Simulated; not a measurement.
# Timings for LiB31N32: PBEsol and HSE06

The system is a supercell of composition LiB31N32 with a charge of −1 per cell. A relaxation of the atoms at the HSE06 level (64 atoms, 1×1×1 shifted k mesh) took 26 s, on one NVIDIA GB300 GPU and 8 threads of an Arm Neoverse V2. Every run below took under a minute.

Starting cell: 64 atoms, edges of 7.212 Å, angles of 90°, 5.86 Å³ per atom. Relaxation of the atoms, run with an electronic-structure code. Further output: populations and analysis of states. Settings: plane waves to 420 eV with PAW; a 1×1×1 shifted k mesh; spin-polarised; symmetry off. HSE06 took 26 s on one NVIDIA GB300 GPU and 8 threads of an Arm Neoverse V2. Result: gap 1.00 eV, net moment 1.00 μB.

At one k point in this cell, the results of HSE06 may be off.

Starting cell: 64 atoms, edges of 7.212 Å, angles of 90°, 5.86 Å³ per atom. Its atoms' positions may differ from those above. Relaxation of the atoms, computed with an electronic-structure code. Further output: populations. Settings: plane waves to 420 eV with PAW; a 1×1×1 shifted k mesh; spin-polarised; symmetry off. PBEsol took 7.8 s on one NVIDIA GB300 GPU and 8 threads of an Arm Neoverse V2. Result: gap 0.02 eV, net moment 1.00 μB.

The HSE06 run was launched with `dft run in.yaml --threads 8 --pin off --max-ram 118750MiB --runs-dir r --events-out ev --progress --plain --backend cuda --devices 0,`.

Each time is the wall time of a single run on a shared host, where other jobs can slow it. Other jobs may have used the GPU too. The program was a development build of December 2026, and later builds may differ in speed. With spin, its times can include a search for a lower state. Gaps lie between the cell's highest filled and lowest empty level on the k mesh. The 1×1×1 mesh is coarse, and a denser one would cost more. Results belong to these settings; their convergence is not shown here.
